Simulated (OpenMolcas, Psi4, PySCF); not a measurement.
The cost of calculations on InSiNH6

InSiNH6 (SMILES N[SiH2][InH2]) has 9 atoms, and is taken here as neutral and with spin multiplicity 3, which need not be its ground state.

Neighbour distances include: In–Si 2.57 Å, Si–N 1.73 Å, In–H 1.73 to 1.74 Å, Si–H 1.49 to 1.50 Å. Single points, computed with Psi4 1.11. Settings: def2-SVP (88 functions); unrestricted; core potential.

Method      Energy (hartree)  Correlation energy (hartree)  Dipole (D)  Wall time  Hardware                                       Notes
PBE         −537.48653        –                             4.78        29 s       1 thread, AMD EPYC 9R45 (Zen 5)                also forces
revPBE      −537.68638        –                             4.73        29 s       1 thread, Intel Xeon 6975P-C (Granite Rapids)  also forces
M06-L       −537.83930        –                             4.42        56 s       1 thread, Intel Xeon 6975P-C (Granite Rapids)  also forces
r²SCAN      −537.72635        –                             4.64        57 s       1 thread, Intel Xeon 6975P-C (Granite Rapids)
HF          −535.81164        –                             4.83        2.4 s      1 thread, AMD EPYC 9R45 (Zen 5)
B3LYP       −537.80051        –                             4.61        22 s       1 thread, Intel Xeon 6975P-C (Granite Rapids)
HSE06       −537.53880        –                             4.50        59 s       1 thread, Intel Xeon 6975P-C (Granite Rapids)  also forces
PBE0        −537.51993        –                             4.49        23 s       1 thread, Intel Xeon 6975P-C (Granite Rapids)
DSD-PBEP86  −536.82522        –                             –           20 s       1 thread, Intel Xeon 6975P-C (Granite Rapids)  10 frozen orbitals; density fitting for correlation
MP2         −536.16898        −0.35733                      –           4.2 s      1 thread, AMD EPYC 9R45 (Zen 5)                10 frozen orbitals
MP3         −536.20594        −0.39429                      –           9.9 s      1 thread, Intel Xeon 6975P-C (Granite Rapids)  10 frozen orbitals
CCSD        −536.21943        −0.40779                      –           47 s       1 thread, AMD EPYC 9R45 (Zen 5)                10 frozen orbitals

On like hardware and at like settings, M06-L took about 1.9 times as long as revPBE. No ratio to revPBE is drawn for the other higher levels, because of different hardware or settings or possibly different loads on the hosts. MP2 gives 88 % of the correlation energy of CCSD.

The geometry is the same as above. Single points, run with PySCF 2.14.0. Settings: def2-SVP (88 functions); unrestricted; core potential. Each one ran with 1 thread of an Arm Neoverse V2.

Method   Energy (hartree)  Correlation energy (hartree)  Dipole (D)  Notes
PBE      −537.48653        –                             4.78
r²SCAN   −537.72620        –                             4.64
PBE0     −537.51993        –                             4.49
CCSD(T)  −536.23123        −0.41959                      –           10 frozen orbitals

The geometry is the same as above. Single points, computed with OpenMolcas 26.06. Settings: def2-SVP (88 functions); core potential. Each run used 1 thread of an Intel Xeon Platinum 8375C (Ice Lake).

Method   Energy (hartree)  Dipole (D)  Notes
PBE      −537.48653        4.78        unrestricted
r²SCAN   −537.72613        4.64        unrestricted
HF       −535.81164        4.83        unrestricted
B3LYP    −537.80051        4.61        unrestricted
CCSD(T)  −536.23120        –           10 frozen orbitals; restricted open-shell

The CCSD(T) (PySCF) run was launched with:
    OMP_NUM_THREADS=1 python input.py

Each time is the wall time of a single run on a shared host, where other jobs can slow it. Results belong to these settings; their convergence is not shown here.
